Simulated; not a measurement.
# How long does PBE0 take for MoH4O4?

MoH4O4 has 9 atoms, and is taken here with a charge of +1 and with spin multiplicity 4, which need not be its ground state. A run at the PBE0-D4/def2-TZVP level (188 basis functions) took 13 s, on 4 threads of an Intel Xeon Platinum 8259CL (Cascade Lake).

Neighbour distances: Mo–O 1.88 to 1.92 Å, O–H 0.97 Å. Single points, run with an electronic-structure code. Settings: def2-TZVP (188 functions); unrestricted; no search from other starts; core potential. Hardware for each run: 4 threads of an Intel Xeon Platinum 8259CL (Cascade Lake).
- PBE-D4 (started from an earlier run): 4.5 s; energy −371.11857 hartree
- r²SCAN-D4 (started from an earlier run): 7.0 s; energy −371.28414 hartree
- PBE0-D4: 13 s; energy −371.03860 hartree

No ratio to PBE-D4 is drawn for r²SCAN-D4 or PBE0-D4, because of different settings or a start from an earlier run.

The PBE0-D4 run was launched with `dft run in.yaml --threads 4 --pin off --events-out ev --progress --plain --max-ram 4787MiB`.

Each time is the wall time of a single run on a host shared with other jobs, which makes it rough. The program was a development build of December 2026, and later builds may differ in speed. The results hold for the settings shown, and need not be converged.
